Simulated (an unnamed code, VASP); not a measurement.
# How long does r²SCAN take for B2Si62?

The system is a supercell of composition B2Si62. A relaxation of the atoms and part of the cell at the r²SCAN level (64 atoms, 2×2×2 shifted k mesh) finished in 4.5 min in the unnamed code, on 8 threads of an Intel Xeon Platinum 8259CL (Cascade Lake).

Starting cell: 64 atoms, edges of 10.888 Å, angles of 90°, 20.17 Å³ per atom. Relaxation of the atoms and part of the cell, computed with the unnamed code. Settings: plane waves to 500 eV with PAW; a 2×2×2 shifted k mesh; no spin polarisation. r²SCAN took 4.5 min on 8 threads of an Intel Xeon Platinum 8259CL (Cascade Lake). Result: relaxed volume 19.62 Å³/atom, no gap.

Another structure of this composition: 64 atoms, edges of 10.766 Å, angles of 90°, 19.50 Å³ per atom. Single point with forces and stress, computed with VASP 6.6.1. Settings: plane waves to 420 eV with PAW (B, Si); a 2×2×2 shifted k mesh; no spin polarisation; PBEsol. Result: no gap, pressure 0.1 GPa, largest force 0.009 eV/Å.

The r²SCAN run was launched with `dft run input.yaml --threads 8 --pin off --max-ram 20480MiB --backend cpu --events-out ev --progress --plain --runs-dir out`.

Times are wall-clock times, each measured once on a host shared with other jobs, which makes it rough. The unnamed code was a development build of December 2026, and later builds may differ in speed. The results hold for the settings shown, and need not be converged.
